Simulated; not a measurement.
What PBE and PBE0 cost for In4Sb5H16

In4Sb5H16 has 25 atoms, and is taken here with a charge of +2 and with spin multiplicity 2. A run at the PBE0-D4/def2-TZVP level (546 basis functions) took 18 s, on one NVIDIA H100 GPU and 2 threads of an AMD EPYC 7R13 (Zen 3). Every run below took under five minutes.

Neighbour distances: In–Sb 2.85 to 2.94 Å, Sb–H 1.70 Å, In–H 1.71 to 1.72 Å. Single points, computed with an electronic-structure code. Settings: def2-TZVP (546 functions); unrestricted; no search from other starts; density fitting; core potential. Each one ran with one NVIDIA H100 GPU and 2 threads of an AMD EPYC 7R13 (Zen 3).

Method   Energy (hartree)  Wall time  Notes
PBE-D4   −1970.85720       18 s       started from an earlier run
PBE0-D4  −1970.91854       18 s
ωB97X-V  −1970.67474       35 s       started from an earlier run

No ratio to PBE-D4 is drawn for PBE0-D4 or ωB97X-V, because of different settings or a start from an earlier run.

The starting geometry is the same as above. Geometry optimisation, run with an electronic-structure code. Settings: def2-SVP (314 functions); unrestricted; no search from other starts; core potential. r²SCAN-D4 took 3.6 min on one NVIDIA H100 GPU and 2 threads of an AMD EPYC 7R13 (Zen 3). Result: energy −1971.56148 hartree.

The PBE0-D4/def2-TZVP run was launched with:
    dft run in.yaml --threads 2 --pin off --events-out ev --progress --plain --max-ram 32768MiB --backend cuda --devices 0, --max-vram 18GiB

Each time is the wall time of a single run on a shared host, where other jobs can slow it. Other jobs may have used the GPU too. The times of the program are those of a development build of December 2026. Results belong to these settings; their convergence is not shown here.
